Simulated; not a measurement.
Timings for Ge24H32: PBE, PBE0 and more

Ge24H32 has 56 atoms, and is taken here with a charge of −1 and with spin multiplicity 2. A run at the PBE0-D4/def2-SVP level (928 basis functions) finished in 65 s, on one NVIDIA H100 GPU and 11 threads of an AMD EPYC 7R13 (Zen 3).

Neighbour distances: Ge–Ge 2.43 to 2.44 Å, Ge–H 1.54 to 1.55 Å. Single points, computed with an electronic-structure code. Settings: def2-SVP (928 functions); unrestricted; no search from other starts; density fitting. Each one ran with one NVIDIA H100 GPU and 11 threads of an AMD EPYC 7R13 (Zen 3).

Method    Energy (hartree)  Wall time  Notes
PBE-D4    −49854.20347      16 s       started from an earlier run
BHLYP-D4  −49861.31953      73 s       started from an earlier run
PBE0-D4   −49855.55547      65 s

No ratio to PBE-D4 is drawn for BHLYP-D4 or PBE0-D4, because of different settings or a start from an earlier run. The highest filled level lies above zero in at least one run, where the extra charge is then held only by the finite basis.

The PBE0-D4 run was launched with:
    dft run in.yaml --threads 11 --pin off --events-out ev --progress --plain --max-ram 110592MiB --backend cuda --devices 0, --max-vram 75GiB

Each time is the wall time of a single run on a shared host, where other jobs can slow it. The times of the program are those of a development build of December 2026. Results belong to these settings; their convergence is not shown here.
